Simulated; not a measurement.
# How long does HSE06 take for MoO2?

MoO2 has 3 atoms, and is taken here with a charge of −1 and with spin multiplicity 2. A run at the HSE06-D4/def2-TZVPD level (120 basis functions) took 4.2 s, on 4 threads of an Arm Neoverse V1, building on an earlier run. Every run below took under a minute.

Neighbour distances: Mo–O 1.93 Å, O–O 1.45 Å. Single points, computed with an electronic-structure code. Settings: def2-TZVPD (120 functions); unrestricted; no search from other starts; core potential; started from an earlier run. Each run used 4 threads of an Arm Neoverse V1.
- PBE-D4 (also forces): 3.3 s; energy −218.48121 hartree
- B97M-V: 14 s; energy −218.54637 hartree
- r²SCAN-D4: 7.5 s; energy −218.55973 hartree
- HSE06-D4: 4.2 s; energy −218.40860 hartree
- PBE0-D4: 4.0 s; energy −218.41571 hartree

No ratio to PBE-D4 is drawn for the higher levels, since the runs differ in settings. The highest filled level lies above zero in at least one run, where the extra charge is then held only by the finite basis. ⟨S²⟩ of the unrestricted determinant reaches 2.10, against 0.75 for a pure spin state.

The HSE06-D4 run was launched with `dft run in.yaml --threads 4 --pin off --events-out ev --progress --plain --max-ram 3916MiB`.

Times are wall-clock times, each measured once on a shared host, where other jobs can slow it. The times of the program are those of a development build of December 2026. The results hold for the settings shown, and need not be converged.
